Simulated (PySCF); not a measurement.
# Timings for CH7FGeSi2: PBE, B3LYP and more

CH7FGeSi2 (SMILES F[SiH]1[SiH2][CH2][GeH2]1) has 12 atoms, and is taken here as neutral and with spin multiplicity 1. An NMR calculation at the B3LYP/pcSseg-1 level (158 basis functions) took 17 s in PySCF, on 1 thread of an Arm Neoverse V1.

Neighbour distances include: Ge–Si 2.40 Å, Ge–C 2.00 Å, Si–Si 2.35 Å, Si–F 1.63 Å. NMR calculations, computed with PySCF 2.14.0 (with in-house routines). Settings: pcSseg-1 (158 functions); density fitting. Each run used 1 thread of an Arm Neoverse V1.

| Method | Mean C shielding (ppm) | Mean H shielding (ppm) | HOMO–LUMO gap (eV) | Wall time |
| --- | --- | --- | --- | --- |
| KT3 | 196.7 | 27.80 | 4.63 | 23 s |
| PBE | 195.9 | 27.48 | 4.59 | 24 s |
| B3LYP | 195.0 | 27.89 | 6.13 | 17 s |
| PBE0 | 201.6 | 27.71 | 6.46 | 18 s |
| WP04 | 183.3 | 28.49 | 5.92 | 18 s |

On like hardware and at like settings, PBE0 took about 0.75 times as long as PBE. A ratio under one can come from fewer iterations or a quieter host.

Times are wall-clock times, each measured once on a host shared with other jobs, which makes it rough. Results belong to these settings; their convergence is not shown here.
